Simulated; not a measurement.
# Timings for C2H3ClF2Zn: HF and r²SCAN

C2H3ClF2Zn (SMILES FC[CH](Cl)[Zn][F]) has 9 atoms, and is taken here as neutral and with spin multiplicity 1. A run at the r²SCAN-D4/def2-SVP level (120 basis functions) took 4.8 s, on 2 threads of an AMD EPYC 7R43 (Zen 3). Every run below took under ten seconds.

Neighbour distances include: Zn–F 1.72 Å, Zn–C 2.02 Å, C–Cl 1.77 Å, C–F 1.39 Å. Single points, computed with an electronic-structure code. Hardware for each run: 2 threads of an AMD EPYC 7R43 (Zen 3).

| Method | Basis | Energy (hartree) | HOMO–LUMO gap (eV) | Wall time | Notes |
| --- | --- | --- | --- | --- | --- |
| r²SCAN-D4 | def2-SVP (120 functions) | −2516.50967 | 4.13 | 4.8 s | no search from other starts |
| HF | STO-3G (50 functions) | −2484.50920 | – | 2.9 s |  |

No cost ratio is given, since the runs differ in settings.

The r²SCAN-D4/def2-SVP run was launched with `dft run input.yaml --threads 2 --pin off --max-ram 4350MiB --events-out events.jsonl --progress --plain --runs-dir runs`.

Each time is the wall time of a single run on a shared host, where other jobs can slow it. The program was a development build of December 2026, and later builds may differ in speed. Unless noted, its times include a search for a lower state from other starts. The results hold for the settings shown, and need not be converged.
